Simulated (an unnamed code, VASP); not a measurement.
# Li3Cd at 3 levels of theory: results, times and hardware

The system is a crystal of composition Li3Cd. A run at the HSE06 level (4 atoms, 8×8×8 k mesh) needed 12 min in the unnamed code, on 2 threads of an Intel Xeon Platinum 8488C (Sapphire Rapids).

Cell: 4 atoms, space group Fm-3m, edges of 4.703 Å, angles of 60°, 18.39 Å³ per atom. Single points with forces, stress, DOS, populations and fields on a grid, run with the unnamed code. Settings: plane waves to 420 eV with PAW; an 8×8×8 k mesh; no spin polarisation. Each run used 2 threads of an Intel Xeon Platinum 8488C (Sapphire Rapids).

| Method | Gap (eV) | Pressure (GPa) | Wall time | Notes |
| --- | --- | --- | --- | --- |
| HSE06 | none | 0.3 | 12 min | also bands on a path |
| PBE0 | none | 0.2 | 92 s |  |

No ratio is drawn from the two times, since the runs differ in settings.

Another cell: 4 atoms, space group Fm-3m, edges of 4.676 Å, angles of 60°, 18.07 Å³ per atom. Single point, computed with VASP 6.6.1. Settings: plane waves to 520 eV with PAW (Cd, Li_sv); a 14×14×14 k mesh; no spin polarisation. PBE result: no gap.

The HSE06 run was launched with `dft run input.yaml --threads 2 --pin off --max-ram 5120MiB --backend cpu --events-out ev --progress --plain --runs-dir out`.

Each time is the wall time of a single run on a shared host, where other jobs can slow it. The times of the unnamed code are those of a development build of December 2026. Results belong to these settings; their convergence is not shown here.
